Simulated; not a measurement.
# How long does CCSD(T) take for CH9InOSi2?

CH9InOSi2 (SMILES [SiH3]O[CH]([SiH3])[InH2]) has 14 atoms, and is taken here as neutral and with spin multiplicity 1. A run at the CCSD(T)/def2-TZVPP level (322 basis functions) took 12 s, on one NVIDIA H100 GPU and 2 threads of an AMD EPYC 7R13 (Zen 3). Every run below took under a minute.

Neighbour distances include: In–C 2.22 Å, Si–O 1.63 Å, Si–C 1.87 Å, C–O 1.44 Å. Single points, run with an electronic-structure code. Settings: core potential. Hardware for each run: one NVIDIA H100 GPU and 2 threads of an AMD EPYC 7R13 (Zen 3).

| Method | Basis | Energy (hartree) | Correlation energy (hartree) | HOMO–LUMO gap (eV) | Dipole (D) | Wall time | Notes |
| --- | --- | --- | --- | --- | --- | --- | --- |
| LDA | def2-TZVPP (322 functions) | −884.29519 | – | 3.19 | – | 4.2 s |  |
| BLYP-D4 | def2-TZVPP (322 functions) | −887.82920 | – | 3.34 | – | 3.0 s |  |
| B97M-V | def2-TZVPP (322 functions) | −887.73987 | – | 3.73 | – | 4.2 s |  |
| r²SCAN-D4 | def2-TZVPP (322 functions) | −887.85909 | – | 3.81 | 1.29 | 6.0 s | also forces |
| CAM-B3LYP-D4 | def2-TZVPP (322 functions) | −887.85666 | – | 7.43 | – | 3.3 s |  |
| HSE06-D4 | def2-TZVPP (322 functions) | −887.50858 | – | 4.49 | – | 2.8 s |  |
| PBE0-D4 | def2-TZVPP (322 functions) | −887.53054 | – | 5.24 | – | 5.0 s |  |
| PBE-QIDH | def2-TZVPP (322 functions) | −887.13241 | – | – | – | 6.5 s | 16 frozen orbitals |
| MP2 | def2-QZVPP (606 functions) | −886.31782 | −1.20165 | – | – | 4.9 s | 16 frozen orbitals |
| RPA@PBE | def2-TZVPP (322 functions) | −886.61687 | −1.61161 | – | – | 18 s | 16 frozen orbitals |
| CCSD(T) | def2-TZVPP (322 functions) | −886.14429 | −1.05370 | – | – | 12 s | 16 frozen orbitals |

No ratio to LDA/def2-TZVPP is drawn for the higher levels, because of different settings or a GPU on a shared host. A busy host probably lengthened the run of RPA@PBE/def2-TZVPP.

The CCSD(T)/def2-TZVPP run was launched with `dft run in.yaml --threads 2 --pin off --events-out ev --progress --plain --max-ram 32768MiB --backend cuda --devices 0, --max-vram 18GiB`.

Each time is the wall time of a single run on a host shared with other jobs, which makes it rough. Other jobs may have used the GPU too. The program was a development build of December 2026, and later builds may differ in speed. Unless noted, its times include a search for a lower state from other starts. Results belong to these settings; their convergence is not shown here.
